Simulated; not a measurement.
# How long does RPA@PBE take for C5H9F3Mo?

C5H9F3Mo has 18 atoms, and is taken here as neutral and with spin multiplicity 1. A run at the RPA@PBE/def2-TZVP level (342 basis functions) finished in 11 s, on 4 threads of an Intel Xeon 6975P-C (Granite Rapids), building on an earlier run. Every run below took under a minute.

Neighbour distances: Mo–F 1.87 Å, Mo–C 1.73 Å, C–C 1.49 to 1.55 Å, C–H 1.11 Å. Single points, computed with an electronic-structure code. Settings: def2-TZVP (342 functions); no search from other starts; core potential; started from an earlier run. Each one ran with 4 threads of an Intel Xeon 6975P-C (Granite Rapids).

| Method | Energy (hartree) | Correlation energy (hartree) | HOMO–LUMO gap (eV) | Dipole (D) | Wall time | Notes |
| --- | --- | --- | --- | --- | --- | --- |
| BLYP-D4 | −563.92672 | – | 3.13 | – | 3.1 s |  |
| PBE-D4 | −563.52929 | – | 3.17 | – | 3.0 s |  |
| r²SCAN-D4 | −563.82936 | – | 3.52 | 2.35 | 6.0 s | also forces |
| LC-ωPBE | −563.72306 | – | 10.50 | – | 4.2 s |  |
| PBE0-D4 | −563.48486 | – | 5.45 | – | 5.5 s |  |
| ωB97X-V | −563.80983 | – | 10.06 | – | 12 s |  |
| MP2 | −562.78475 | −2.10278 | – | – | 10 s | 8 frozen orbitals |
| RPA@PBE | −563.69609 | −3.15157 | – | – | 11 s | 8 frozen orbitals |

No ratio to PBE-D4 is drawn for the higher levels, because of different settings or a start from an earlier run.

The RPA@PBE run was launched with `dft run in.yaml --threads 4 --pin off --events-out ev --progress --plain --max-ram 4787MiB`.

Times are wall-clock times, each measured once on a host shared with other jobs, which makes it rough. The times of the program are those of a development build of December 2026. The results hold for the settings shown, and need not be converged.
